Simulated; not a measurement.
# Timings for C2H10N2OSi2: r²SCAN and PBE0

C2H10N2OSi2 has 17 atoms, and is taken here as neutral and with spin multiplicity 3, which need not be its ground state. A run at the PBE0/def2-SVPD level (231 basis functions) finished in 54 s, on 4 threads of an Arm Neoverse V1. Every run below took under a minute.

Neighbour distances include: Si–Si 2.56 Å, Si–O 1.67 Å, Si–N 1.76 Å, C–O 1.43 Å. Single point, computed with an electronic-structure code. Settings: def2-SVPD (231 functions); unrestricted. PBE0 took 54 s on 4 threads of an Arm Neoverse V1. Result: energy −844.96189 hartree.

Another geometry was used too. Neighbour distances include: Si–Si 2.60 Å, Si–O 1.61 Å, Si–N 1.74 Å, C–O 1.40 Å. Single point, run with an electronic-structure code. Settings: def2-SVP (156 functions); unrestricted; no search from other starts. r²SCAN-D4 took 4.5 s on 4 threads of an Arm Neoverse V1. Result: energy −845.28724 hartree.

The PBE0/def2-SVPD run was launched with `dft run input.yaml --threads 4 --pin off --max-ram 7830MiB --events-out events.jsonl --progress --plain --runs-dir runs`.

Times are wall-clock times, each measured once on a host shared with other jobs, which makes it rough. The times of the program are those of a development build of December 2026. Unless noted, its times include a search for a lower state from other starts. Results belong to these settings; their convergence is not shown here.
